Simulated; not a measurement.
The cost of calculations on GaAlGeH5F

GaAlGeH5F has 9 atoms, and is taken here as neutral and with spin multiplicity 1. A run at the r²SCAN-D4/def2-SVP level (121 basis functions) took 1.7 s, on 2 threads of an Intel Xeon 6975P-C (Granite Rapids). Every run below took under ten seconds.

Neighbour distances: Al–Ge 2.52 Å, Al–F 1.76 Å, Ge–H 1.55 to 1.65 Å, Al–H 1.54 to 1.55 Å. No bond of normal length joins AlGeH5F and Ga, which come within 2.25 Å. Single points, computed with an electronic-structure code. Each one ran with 2 threads of an Intel Xeon 6975P-C (Granite Rapids).

Method     Basis                     Energy (hartree)  HOMO–LUMO gap (eV)  Wall time  Notes
r²SCAN-D4  def2-SVP (121 functions)  −4346.43887       3.46                1.7 s      no search from other starts
HF         STO-3G (55 functions)     −4292.52672       –                   1.8 s

No ratio is drawn from the two times, since the runs differ in settings.

The r²SCAN-D4/def2-SVP run was launched with:
    dft run input.yaml --threads 2 --pin off --max-ram 4350MiB --events-out events.jsonl --progress --plain --runs-dir runs

Times are wall-clock times, each measured once on a host shared with other jobs, which makes it rough. The times of the program are those of a development build of December 2026. Unless noted, its times include a search for a lower state from other starts. The results hold for the settings shown, and need not be converged.
